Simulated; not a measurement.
C10H10O2Ru: results and run times by method

C10H10O2Ru has 23 atoms, and is taken here as neutral and with spin multiplicity 3, which need not be its ground state. A run at the RPA@PBE/def2-TZVP level (472 basis functions) finished in 9.5 s, on one NVIDIA H100 GPU and 2 threads of an AMD EPYC 7R13 (Zen 3), building on an earlier run. Every run below took under ten seconds.

Neighbour distances: Ru–C 1.86 to 2.33 Å, C–O 1.17 Å, C–C 1.40 to 1.45 Å, C–H 1.10 Å. No bond of normal length joins C7H5O2Ru and C3H5, which come within 2.87 Å. Single points, run with an electronic-structure code. Settings: unrestricted; no search from other starts. Each one ran with one NVIDIA H100 GPU and 2 threads of an AMD EPYC 7R13 (Zen 3).

Method     Basis                      Energy (hartree)  Correlation energy (hartree)  Wall time  Notes
BLYP-D4    def2-TZVP (472 functions)  −632.50572        –                             4.9 s      density fitting; core potential; started from an earlier run
PBE-D4     def2-TZVP (472 functions)  −632.06490        –                             3.4 s      density fitting; core potential; started from an earlier run
r²SCAN-D4  def2-TZVP (472 functions)  −632.42032        –                             4.6 s      density fitting; core potential; started from an earlier run
HF         STO-3G (97 functions)      −4925.19628       –                             2.5 s
B3LYP-D4   def2-TZVP (472 functions)  −632.71936        –                             6.0 s      density fitting; core potential; started from an earlier run
BHLYP-D4   def2-TZVP (472 functions)  −632.20156        –                             3.6 s      density fitting; core potential; started from an earlier run
PBE0-D4    def2-TZVP (472 functions)  −632.02745        –                             3.1 s      density fitting; core potential; started from an earlier run
MP2        def2-TZVP (472 functions)  −631.09606        −2.58402                      7.0 s      12 frozen orbitals; core potential; started from an earlier run
RPA@PBE    def2-TZVP (472 functions)  −632.23987        −3.90665                      9.5 s      12 frozen orbitals; core potential; started from an earlier run

No ratio to PBE-D4/def2-TZVP is drawn for the higher levels, because of different settings or a start from an earlier run. ⟨S²⟩ of the unrestricted determinant reaches 2.73, against 2.00 for a pure spin state.

The RPA@PBE/def2-TZVP run was launched with:
    dft run in.yaml --threads 2 --pin off --events-out ev --progress --plain --max-ram 22528MiB --backend cuda --devices 0, --max-vram 18GiB

Each time is the wall time of a single run on a host shared with other jobs, which makes it rough. Other jobs may have used the GPU too. The times of the program are those of a development build of December 2026. The results hold for the settings shown, and need not be converged.
